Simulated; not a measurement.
# C4H7F2NO: results and run times by method

C4H7F2NO (SMILES NC(=O)C(F)CCF) has 15 atoms, and is taken here as neutral and with spin multiplicity 1. A run at the r²SCAN-D4/def2-SVP level (147 basis functions) finished in 2.3 s, on 4 threads of an Arm Neoverse V1. Every run below took under ten seconds.

Neighbour distances include: C–F 1.38 Å, C–O 1.21 Å, C–N 1.34 Å, C–C 1.52 to 1.53 Å. Single points, run with an electronic-structure code. Hardware for each run: 4 threads of an Arm Neoverse V1.

| Method | Basis | Energy (hartree) | Wall time | Notes |
| --- | --- | --- | --- | --- |
| r²SCAN-D4 | def2-SVP (147 functions) | −485.70565 | 2.3 s | no search from other starts |
| HF | STO-3G (47 functions) | −477.32600 | 0.24 s |  |

No ratio is drawn from the two times, since the runs differ in settings.

The r²SCAN-D4/def2-SVP run was launched with `dft run input.yaml --threads 4 --pin off --max-ram 7830MiB --events-out events.jsonl --progress --plain --runs-dir runs`.

Times are wall-clock times, each measured once on a host shared with other jobs, which makes it rough. The times of the program are those of a development build of December 2026. Unless noted, its times include a search for a lower state from other starts. Results belong to these settings; their convergence is not shown here.
